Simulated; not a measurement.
# C3H7F3GaN at 2 levels of theory: results, times and hardware

C3H7F3GaN (SMILES [CH3][GaH][CH](N)C(F)(F)F) has 15 atoms, and is taken here as neutral and with spin multiplicity 1. A run at the r²SCAN-D4/def2-SVP level (165 basis functions) needed 6.6 s, on 2 threads of an Arm Neoverse V1.

Neighbour distances include: Ga–C 2.03 to 2.08 Å, C–F 1.33 to 1.38 Å, C–N 1.45 Å, C–C 1.50 Å. Single points, computed with an electronic-structure code. Each one ran with 2 threads of an Arm Neoverse V1.
- r²SCAN-D4 (def2-SVP, 165 functions; no search from other starts): 6.6 s; energy −2396.82137 hartree, HOMO–LUMO gap 4.36 eV
- HF (STO-3G, 60 functions): 0.89 s; energy −2365.00776 hartree

No ratio is drawn from the two times, since the runs differ in settings.

The r²SCAN-D4/def2-SVP run was launched with `dft run input.yaml --threads 2 --pin off --max-ram 5220MiB --events-out events.jsonl --progress --plain --runs-dir runs`.

Each time is the wall time of a single run on a shared host, where other jobs can slow it. The times of the program are those of a development build of December 2026. Unless noted, its times include a search for a lower state from other starts. Results belong to these settings; their convergence is not shown here.
